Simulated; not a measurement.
# The cost of calculations on InH

InH has 2 atoms, and is taken here with a charge of −1 and with spin multiplicity 2. A run at the full CI/def2-TZVPD level (65 basis functions) took 4.2 min, on 1 thread of an Arm Neoverse V2. Every run below took under five minutes.

Neighbour distances: In–H 1.89 Å. The geometry need not be a minimum. Single points, run with an electronic-structure code. Settings: core potential. Each one ran with 1 thread of an Arm Neoverse V2.

| Method | Basis | Energy (hartree) | Correlation energy (hartree) | Wall time | Notes |
| --- | --- | --- | --- | --- | --- |
| PBE | def2-TZVPD (65 functions) | −190.72217 | – | 3.6 s | unrestricted |
| r²SCAN | def2-TZVPD (65 functions) | −190.79093 | – | 4.5 s | unrestricted |
| HF | def2-TZVPD (65 functions) | −189.77098 | – | 0.93 s | unrestricted |
| B3LYP | def2-TZVPD (65 functions) | −190.79755 | – | 1.8 s | unrestricted |
| PBE0 | def2-TZVPD (65 functions) | −190.71925 | – | 1.8 s | unrestricted |
| ωB97M-V | def2-TZVPD (65 functions) | −190.66043 | – | 6.5 s | unrestricted |
| B2PLYP | def2-TZVPD (65 functions) | −190.43307 | – | 2.5 s | 9 frozen orbitals; unrestricted |
| MP2 | def2-SVP (31 functions) | −189.80797 | −0.04973 | 0.48 s | 9 frozen orbitals; unrestricted; also forces |
| RPA@PBE | def2-TZVPD (65 functions) | −189.90182 | −0.14966 | 7.5 s | 9 frozen orbitals; unrestricted |
| MRCISD+Q(3,3) | def2-SVPD (40 functions) | −189.83976 | – | 2.0 s | frozen core; restricted open-shell |
| CCSD(T) | def2-TZVPD (65 functions) | −189.85255 | −0.08156 | 4.9 s | 9 frozen orbitals; unrestricted |
| CCSDT(Q) | def2-TZVPD (65 functions) | −189.85329 | −0.08229 | 26 s | 9 frozen orbitals; unrestricted |
| full CI | def2-TZVPD (65 functions) | −189.85317 | – | 4.2 min | 9 frozen orbitals; restricted open-shell |

No ratio to PBE/def2-TZVPD is drawn for the higher levels, because of different settings or searches for a lower state. The highest filled level lies above zero in at least one run, where the extra charge is then held only by the finite basis. CCSDT(Q)/def2-TZVPD lies 0.74 millihartree below CCSD(T)/def2-TZVPD.

The full CI/def2-TZVPD run was launched with `dft run in.yaml --threads 1 --pin off --events-out ev --progress --plain --max-ram 2393MiB`.

Times are wall-clock times, each measured once on a shared host, where other jobs can slow it. The times of the program are those of a development build of December 2026. Unless noted, its times include a search for a lower state from other starts. The results hold for the settings shown, and need not be converged.
